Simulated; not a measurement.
# What PBE and r²SCAN cost for Cd3ZnS4

The system is a crystal of composition Cd3ZnS4. A run at the r²SCAN level (8 atoms, 8×6×4 k mesh) took 32 s, on 2 threads of an Arm Neoverse V2. Every run below took under a minute.

Cell: 8 atoms, space group Pmmm, edges of 3.777, 5.382 and 7.604 Å, angles of 90°, 19.32 Å³ per atom. Single points with forces, stress and bands on a path, computed with an electronic-structure code. Settings: an 8×6×4 k mesh; no spin polarisation. Hardware for each run: 2 threads of an Arm Neoverse V2.
- PBE (plane waves to 420 eV with PAW): 14 s; no gap, pressure 1.8 GPa, largest force 0.019 eV/Å
- r²SCAN (plane waves to 500 eV with PAW): 32 s; gap 0.25 eV, pressure 0.0 GPa, largest force 0.003 eV/Å

No cost ratio is given, since the runs differ in settings.

The r²SCAN run was launched with `dft run input.yaml --threads 2 --pin off --max-ram 3686MiB --backend cpu --events-out ev --progress --plain --runs-dir out`.

Times are wall-clock times, each measured once on a shared host, where other jobs can slow it. The program was a development build of December 2026, and later builds may differ in speed. Gaps are read on the k mesh, which can miss the band edges. Results belong to these settings; their convergence is not shown here.
